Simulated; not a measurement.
# Timings for AlSi2H3Cl2: HF and r²SCAN

AlSi2H3Cl2 has 8 atoms, and is taken here as neutral and with spin multiplicity 1. A run at the r²SCAN-D4/def2-SVP level (105 basis functions) needed 2.2 s, on 2 threads of an Intel Xeon Platinum 8259CL (Cascade Lake). Every run below took under ten seconds.

Neighbour distances include: Si–Cl 2.52 to 2.55 Å, Al–Cl 2.05 to 2.67 Å, Si–Si 2.42 Å, Al–Si 2.49 Å. Single points, run with an electronic-structure code. Hardware for each run: 2 threads of an Intel Xeon Platinum 8259CL (Cascade Lake).

| Method | Basis | Energy (hartree) | HOMO–LUMO gap (eV) | Wall time | Notes |
| --- | --- | --- | --- | --- | --- |
| r²SCAN-D4 | def2-SVP (105 functions) | −1742.95243 | 2.09 | 2.2 s | no search from other starts |
| HF | STO-3G (48 functions) | −1721.13234 | – | 0.36 s |  |

No ratio is drawn from the two times, since the runs differ in settings.

The r²SCAN-D4/def2-SVP run was launched with `dft run input.yaml --threads 2 --pin off --max-ram 4350MiB --events-out events.jsonl --progress --plain --runs-dir runs`.

Each time is the wall time of a single run on a shared host, where other jobs can slow it. The times of the program are those of a development build of December 2026. Unless noted, its times include a search for a lower state from other starts. The results hold for the settings shown, and need not be converged.
